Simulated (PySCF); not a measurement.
# How long does PBE0 take for C5H8O?

C5H8O (SMILES OCC1C2CC12) has 14 atoms, and is taken here as neutral and with spin multiplicity 1. An NMR calculation at the PBE0/6-31++G** level (156 basis functions) took 19 s in PySCF, on 1 thread of an Intel Xeon Platinum 8175M (Skylake).

Neighbour distances: C–O 1.41 Å, C–C 1.48 to 1.51 Å, O–H 0.96 Å, C–H 1.07 to 1.10 Å. NMR calculations with field gradients, run with PySCF 2.14.0 (with in-house routines). Settings: density fitting. Each run used 1 thread of an Intel Xeon Platinum 8175M (Skylake).

| Method | Basis | Mean C shielding (ppm) | Mean H shielding (ppm) | HOMO–LUMO gap (eV) | Wall time | Notes |
| --- | --- | --- | --- | --- | --- | --- |
| OLYP | def2-TZVP (234 functions) | 155.9 | 30.24 | 6.19 | 32 s | continuum solvent, cyclohexane |
| PBE | aug-pcSseg-1 (228 functions) | 150.7 | 29.87 | 5.55 | 58 s |  |
| PBE0 | 6-31++G** (156 functions) | 169.2 | 30.14 | 7.30 | 19 s |  |

No ratio to PBE/aug-pcSseg-1 is drawn for PBE0/6-31++G**, since the runs differ in settings.

Each time is the wall time of a single run on a shared host, where other jobs can slow it. The results hold for the settings shown, and need not be converged.
